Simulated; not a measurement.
# ZnSiH4S at 2 levels of theory: results, times and hardware

ZnSiH4S has 7 atoms, and is taken here with a charge of +1 and with spin multiplicity 2. A run at the MP2/aug-cc-pVTZ level (285 basis functions) took 5.5 min, on 2 threads of an Arm Neoverse N1. Every run below took under ten minutes.

Neighbour distances: Si–S 2.14 Å, S–H 1.34 Å, Si–H 1.48 to 1.49 Å. No bond of normal length joins SiH4S and Zn, which come within 3.37 Å. Single points with forces, computed with an electronic-structure code. Settings: unrestricted. Each run used 2 threads of an Arm Neoverse N1.
- BHLYP-D3(BJ)-ATM (def2-mTZVPP, 107 functions; density fitting): 6.5 s; energy −2469.16387 hartree
- MP2 (aug-cc-pVTZ, 285 functions; 15 frozen orbitals): 5.5 min; energy −2467.60109 hartree, correlation energy −1.18071 hartree

No cost ratio is given, since the runs differ in settings.

The MP2/aug-cc-pVTZ run was launched with `dft run in.yaml --threads 2 --pin off --events-out ev --progress --plain --max-ram 4352MiB`.

Each time is the wall time of a single run on a host shared with other jobs, which makes it rough. The program was a development build of December 2026, and later builds may differ in speed. Unless noted, its times include a search for a lower state from other starts. Results belong to these settings; their convergence is not shown here.
